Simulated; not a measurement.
# Timings for C2H6Li2: PBE, CCSD(T) and more

C2H6Li2 has 10 atoms, and is taken here as neutral and with spin multiplicity 1. A run at the CCSD(T)/def2-TZVPP level (184 basis functions) needed 24 s, on 4 threads of an Arm Neoverse V1, building on an earlier run.

Neighbour distances: Li–C 2.09 Å, Li–Li 2.15 Å, C–H 1.10 Å. Single points, computed with an electronic-structure code. Settings: no search from other starts. Hardware for each run: 4 threads of an Arm Neoverse V1.

| Method | Basis | Energy (hartree) | Correlation energy (hartree) | HOMO–LUMO gap (eV) | Wall time | Notes |
| --- | --- | --- | --- | --- | --- | --- |
| PBE-D4 | def2-TZVP (126 functions) | −94.72328 | – | 3.41 | 1.9 s | started from an earlier run |
| B97M-V | def2-TZVP (126 functions) | −94.94059 | – | 3.80 | 3.9 s | started from an earlier run |
| r²SCAN-D4 | def2-TZVP (126 functions) | −94.82380 | – | 4.21 | 1.6 s | started from an earlier run |
| HF | STO-3G (26 functions) | −92.90407 | – | 10.51 | 0.10 s |  |
| HSE06-D4 | def2-TZVP (126 functions) | −94.74035 | – | 4.47 | 1.4 s | started from an earlier run |
| LC-ωPBE | def2-TZVP (126 functions) | −94.81596 | – | 9.23 | 0.95 s | started from an earlier run |
| ωB97X-V | def2-TZVP (126 functions) | −94.85386 | – | 8.80 | 3.7 s | started from an earlier run |
| PBE-QIDH | def2-TZVP (126 functions) | −94.73486 | – | – | 1.6 s | 2 frozen orbitals; started from an earlier run |
| MP2 | def2-TZVP (126 functions) | −94.59663 | −0.45815 | – | 1.4 s | 2 frozen orbitals; started from an earlier run |
| RPA@PBE | def2-TZVP (126 functions) | −94.93379 | −0.81645 | – | 1.6 s | 2 frozen orbitals; started from an earlier run |
| CCSD(T) | def2-TZVPP (184 functions) | −94.67729 | −0.53601 | – | 24 s | 2 frozen orbitals; started from an earlier run |

No ratio to PBE-D4/def2-TZVP is drawn for the higher levels, because of different settings or a start from an earlier run.

The CCSD(T)/def2-TZVPP run was launched with `dft run in.yaml --threads 4 --pin off --events-out ev --progress --plain --max-ram 3916MiB`.

Times are wall-clock times, each measured once on a shared host, where other jobs can slow it. The program was a development build of December 2026, and later builds may differ in speed. Results belong to these settings; their convergence is not shown here.
